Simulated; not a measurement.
# The cost of calculations on Hf16N16H

The system is a supercell of composition Hf16N16H. A run at the r²SCAN level (33 atoms, 2×2×2 k mesh) took 16 s, on one NVIDIA H100 GPU and 2 threads of an AMD EPYC 7R13 (Zen 3). Every run below took under a minute.

Cell: 33 atoms, edges of 7.877 Å, angles of 109.5°, 11.40 Å³ per atom. Single points with forces, computed with an electronic-structure code. Settings: no spin polarisation. Each run used one NVIDIA H100 GPU and 2 threads of an AMD EPYC 7R13 (Zen 3).

| Method | Basis | k mesh | Gap (eV) | Largest force (eV/Å) | Wall time |
| --- | --- | --- | --- | --- | --- |
| PBE | PAW (an earlier set), 420 eV | 4×4×4 | none | 0.238 | 22 s |
| r²SCAN | PAW (an earlier set), 500 eV | 2×2×2 | none | 0.169 | 16 s |

No ratio is drawn from the two times, since the runs differ in settings.

Each time is the wall time of a single run on a shared host, where other jobs can slow it. Other jobs may have used the GPU too. The times of the program are those of a development build of December 2026. The 2×2×2 mesh is coarse, and a denser one would cost more. Results belong to these settings; their convergence is not shown here.
